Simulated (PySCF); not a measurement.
# Timings for C5H5O2: B97-2 and PBE0

C5H5O2 (SMILES Cc1ccc([O-])o1) has 12 atoms, and is taken here with a charge of −1 and with spin multiplicity 1. An NMR calculation at the PBE0/pcSseg-1 level (144 basis functions) needed 24 s in PySCF, on 1 thread of an Intel Xeon Platinum 8259CL (Cascade Lake). Every run below took under a minute.

Neighbour distances: C–O 1.24 to 1.40 Å, C–C 1.36 to 1.49 Å, C–H 1.07 to 1.09 Å. NMR calculations, computed with PySCF 2.14.0 (with in-house routines). Settings: pcSseg-1 (144 functions); density fitting.
- B97-2 (continuum solvent, chloroform): 13 s on 1 thread of an Arm Neoverse V2; mean C shielding 87.8 ppm, mean H shielding 28.64 ppm, HOMO–LUMO gap 5.48 eV
- PBE0 (also field gradients and a triplet excitation): 24 s on 1 thread of an Intel Xeon Platinum 8259CL (Cascade Lake); mean C shielding 87.8 ppm, mean H shielding 28.73 ppm, HOMO–LUMO gap 4.77 eV

No cost ratio is given, since the runs differ in hardware and settings.

Each time is the wall time of a single run on a host shared with other jobs, which makes it rough. The results hold for the settings shown, and need not be converged.
